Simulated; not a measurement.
# C3H3Li: results and run times by method

C3H3Li (SMILES [Li][C]#CC) has 7 atoms, and is taken here as neutral and with spin multiplicity 3, which need not be its ground state. A run at the PBE0/def2-TZVPD level (155 basis functions) took 1.9 min, on 2 threads of an Arm Neoverse V1.

Neighbour distances: C–C 1.23 to 1.46 Å, Li–C 1.87 Å, C–H 1.10 Å. Single point, run with an electronic-structure code. Settings: def2-TZVPD (155 functions); unrestricted. PBE0 took 1.9 min on 2 threads of an Arm Neoverse V1. Result: energy −123.29930 hartree.

Another geometry was used too. Neighbour distances: C–C 1.21 to 1.46 Å, Li–C 1.84 Å, C–H 1.09 Å. Single point, computed with an electronic-structure code. Settings: def2-SVP (66 functions); unrestricted; no search from other starts. r²SCAN-D4 took 7.8 s on 2 threads of an Arm Neoverse V1. Result: energy −123.24524 hartree.

The PBE0/def2-TZVPD run was launched with `dft run input.yaml --threads 2 --pin off --max-ram 4350MiB --events-out events.jsonl --progress --plain --runs-dir runs`.

Each time is the wall time of a single run on a shared host, where other jobs can slow it. The program was a development build of December 2026, and later builds may differ in speed. Unless noted, its times include a search for a lower state from other starts. Results belong to these settings; their convergence is not shown here.
